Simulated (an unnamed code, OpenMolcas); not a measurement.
# BSiH3O: results and run times by method

BSiH3O (SMILES B1O[SiH2]1) has 6 atoms, and is taken here as neutral and with spin multiplicity 1. A run at the CCSD(T)/def2-TZVPP level (146 basis functions) took 11 s in the unnamed code, on 2 threads of an Arm Neoverse V1.

Neighbour distances include: Si–O 1.75 Å, B–Si 1.90 Å, B–O 1.34 Å, Si–H 1.48 Å. Single points, computed with the unnamed code. Hardware for each run: 2 threads of an Arm Neoverse V1.

| Method | Basis | Energy (hartree) | Correlation energy (hartree) | HOMO–LUMO gap (eV) | Dipole (D) | Wall time | Notes |
| --- | --- | --- | --- | --- | --- | --- | --- |
| LDA | def2-TZVPP (146 functions) | −389.42859 | – | 3.82 | – | 0.65 s |  |
| BLYP-D4 | def2-TZVPP (146 functions) | −391.40898 | – | 3.97 | – | 1.2 s |  |
| B97M-V | def2-TZVPP (146 functions) | −391.34103 | – | 4.46 | – | 6.0 s |  |
| r²SCAN-D4 | def2-TZVPP (146 functions) | −391.34571 | – | 4.44 | 0.97 | 3.0 s | also forces |
| BHLYP-D4 | def2-TZVPP (146 functions) | −391.38032 | – | 8.21 | – | 1.6 s |  |
| HSE06-D4 | def2-TZVPP (146 functions) | −391.17507 | – | 5.31 | – | 1.6 s |  |
| PBE0-D4 | def2-TZVPP (146 functions) | −391.18709 | – | 6.10 | – | 1.5 s |  |
| PBE-QIDH | def2-TZVPP (146 functions) | −391.08274 | – | – | – | 2.4 s | 7 frozen orbitals |
| MP2 | def2-QZVPP (274 functions) | −390.78357 | −0.48577 | – | – | 7.0 s | 7 frozen orbitals |
| RPA@PBE | def2-TZVPP (146 functions) | −391.01059 | −0.76612 | – | – | 2.3 s | 7 frozen orbitals |
| CCSD(T) | def2-TZVPP (146 functions) | −390.78032 | −0.49654 | – | – | 11 s | 7 frozen orbitals |

At the same numerical settings on the same kind of machine, PBE-QIDH/def2-TZVPP took about 1.9 times as long as BLYP-D4/def2-TZVPP, RPA@PBE/def2-TZVPP about 1.8 times and CCSD(T)/def2-TZVPP about 8.4 times. No ratio to BLYP-D4/def2-TZVPP is drawn for r²SCAN-D4/def2-TZVPP or MP2/def2-QZVPP, since the runs differ in settings.

Another geometry was used too. Neighbour distances include: Si–O 1.80 Å, B–Si 1.88 Å, B–O 1.32 Å, Si–H 1.46 Å. Single points, computed with OpenMolcas 26.06. Each one ran with 1 thread of an Arm Neoverse V2.

| Method | Basis | Energy (hartree) | Correlation energy (hartree) | HOMO–LUMO gap (eV) | Dipole (D) | Notes |
| --- | --- | --- | --- | --- | --- | --- |
| HF | def2-SVP (61 functions) | −390.04886 | – | 12.32 | 2.04 | also forces |
| PBE0 | def2-SVP (61 functions) | −390.95742 | – | 6.36 | 1.36 | also forces |
| MP2 | STO-3G (22 functions) | −385.69507 | −0.14863 | – | – | 7 frozen orbitals |
| CCSD(T) | def2-TZVP (117 functions) | −390.76709 | −0.49045 | – | – | 7 frozen orbitals; Cholesky decomposition |

The CCSD(T)/def2-TZVPP run was launched with `dft run in.yaml --threads 2 --pin off --events-out ev --progress --plain --max-ram 4352MiB`.

Times are wall-clock times, each measured once on a shared host, where other jobs can slow it. The times of the unnamed code are those of a development build of December 2026. Unless noted, its times include a search for a lower state from other starts. Results belong to these settings; their convergence is not shown here.
